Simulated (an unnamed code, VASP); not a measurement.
# What r²SCAN cost for LiCu2Ga

The system is a crystal of composition LiCu2Ga. A relaxation of cell and atoms at the r²SCAN level (4 atoms, 14×14×14 k mesh) took 2.0 min in the unnamed code, on 1 thread of an Arm Neoverse V1.

Starting cell: 4 atoms, space group Fm-3m, edges of 4.170 Å, angles of 60°, 12.82 Å³ per atom. Relaxation of cell and atoms, computed with the unnamed code. Settings: plane waves to 500 eV with PAW; a 14×14×14 k mesh; no spin polarisation. r²SCAN took 2.0 min on 1 thread of an Arm Neoverse V1. Result: relaxed volume 12.33 Å³/atom, no gap.

The cell is the same as at the start above. Single point, run with VASP 6.6.1. Settings: plane waves to 750 eV with PAW (Cu, Ga_d, Li_sv); a 6×6×6 k mesh; no spin polarisation; PBE. Result: no gap, pressure 0.4 GPa.

The r²SCAN run was launched with `dft run input.yaml --threads 1 --pin off --max-ram 2560MiB --backend cpu --events-out ev --progress --plain --runs-dir out`.

Times are wall-clock times, each measured once on a host shared with other jobs, which makes it rough. The times of the unnamed code are those of a development build of December 2026. Results belong to these settings; their convergence is not shown here.
